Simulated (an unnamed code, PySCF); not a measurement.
# How long does PBE0 take for C2HClN2O?

C2HClN2O (SMILES Clc1cnno1) has 7 atoms, and is taken here as neutral and with spin multiplicity 1. A run at the PBE0-D3(BJ)/def2-TZVP level (198 basis functions) needed 11 s in PySCF, on 1 thread of an Arm Neoverse N1.

Neighbour distances include: C–Cl 1.68 Å, N–O 1.37 Å, C–O 1.34 Å, N–N 1.25 Å. Single points, run with the unnamed code. Hardware for each run: 2 threads of an Intel Xeon at 2.7 GHz.
- r²SCAN-D4 (def2-SVP, 93 functions; no search from other starts): energy −721.15011 hartree
- HF (STO-3G, 35 functions): energy −711.21739 hartree

Another geometry was used too. Neighbour distances include: C–Cl 1.68 Å, N–O 1.41 Å, C–O 1.32 Å, N–N 1.25 Å. Single point, run with PySCF 2.14.0 (with in-house routines). Settings: def2-TZVP (198 functions); density fitting. PBE0-D3(BJ) took 11 s on 1 thread of an Arm Neoverse N1. Result: energy −721.34362 hartree, HOMO–LUMO gap 6.69 eV, dipole 2.92 D.

The r²SCAN-D4/def2-SVP run was launched with `dft run input.yaml --threads 2 --pin off --max-ram 4350MiB --events-out events.jsonl --progress --plain --runs-dir runs`.

Times are wall-clock times, each measured once on a host shared with other jobs, which makes it rough. Results belong to these settings; their convergence is not shown here.
